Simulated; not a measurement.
# Ag2F: results and run times by method

Ag2F has 3 atoms, and is taken here as neutral and with spin multiplicity 2. A run at the CCSD(T)/def2-TZVP level (111 basis functions) finished in 33 s, on 4 threads of an Arm Neoverse V1, building on an earlier run. Every run below took under a minute.

Neighbour distances: Ag–Ag 2.72 Å, Ag–F 2.22 Å. Single points, run with an electronic-structure code. Settings: def2-TZVP (111 functions); unrestricted; no search from other starts; core potential; started from an earlier run. Each run used 4 threads of an Arm Neoverse V1.

| Method | Energy (hartree) | Correlation energy (hartree) | Wall time | Notes |
| --- | --- | --- | --- | --- |
| LDA | −392.72112 | – | 0.80 s |  |
| PBE-D4 | −393.80743 | – | 1.4 s |  |
| r²SCAN-D4 | −393.92853 | – | 3.3 s |  |
| B3LYP-D4 | −393.98290 | – | 1.9 s |  |
| r²SCAN0-D4 | −393.83118 | – | 3.7 s |  |
| r²SCANh-D4 | −393.88871 | – | 3.6 s |  |
| RPA@PBE | −393.27116 | −1.62232 | 2.8 s | 1 frozen orbital |
| CCSD(T) | −392.89377 | −1.16923 | 33 s | 1 frozen orbital |

No ratio to PBE-D4 is drawn for the higher levels, because of different settings or a start from an earlier run.

The CCSD(T) run was launched with `dft run in.yaml --threads 4 --pin off --events-out ev --progress --plain --max-ram 3916MiB`.

Times are wall-clock times, each measured once on a host shared with other jobs, which makes it rough. The times of the program are those of a development build of December 2026. Results belong to these settings; their convergence is not shown here.
